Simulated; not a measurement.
# C19H30O2S: results and run times by method

C19H30O2S (SMILES CC(=O)SCCCCCCCCCCCOc1ccccc1) has 52 atoms, and is taken here as neutral and with spin multiplicity 3, which need not be its ground state. A run at the PBE0-D4/def2-TZVP level (868 basis functions) took 7.0 s, on one NVIDIA H100 GPU and 2 threads of an AMD EPYC 7R13 (Zen 3). Every run below took under ten seconds.

Neighbour distances: C–S 1.80 to 1.83 Å, C–O 1.22 to 1.42 Å, C–C 1.40 to 1.54 Å, C–H 1.10 to 1.12 Å. Single points, run with an electronic-structure code. Settings: unrestricted; no search from other starts; density fitting. Hardware for each run: one NVIDIA H100 GPU and 2 threads of an AMD EPYC 7R13 (Zen 3).
- LDA (def2-mTZVPP, 586 functions; also forces): 6.0 s; energy −1281.51757 hartree, dipole 0.92 D
- PBE-D4 (def2-TZVP, 868 functions; started from an earlier run): 8.5 s; energy −1289.65032 hartree
- PBE0-D4 (def2-TZVP, 868 functions): 7.0 s; energy −1289.77565 hartree

No ratio to PBE-D4/def2-TZVP is drawn for PBE0-D4/def2-TZVP, since the runs differ in settings.

The PBE0-D4/def2-TZVP run was launched with `dft run in.yaml --threads 2 --pin off --events-out ev --progress --plain --max-ram 31744MiB --backend cuda --devices 0, --max-vram 18GiB`.

Times are wall-clock times, each measured once on a shared host, where other jobs can slow it. Other jobs may have used the GPU too. The program was a development build of December 2026, and later builds may differ in speed. Results belong to these settings; their convergence is not shown here.
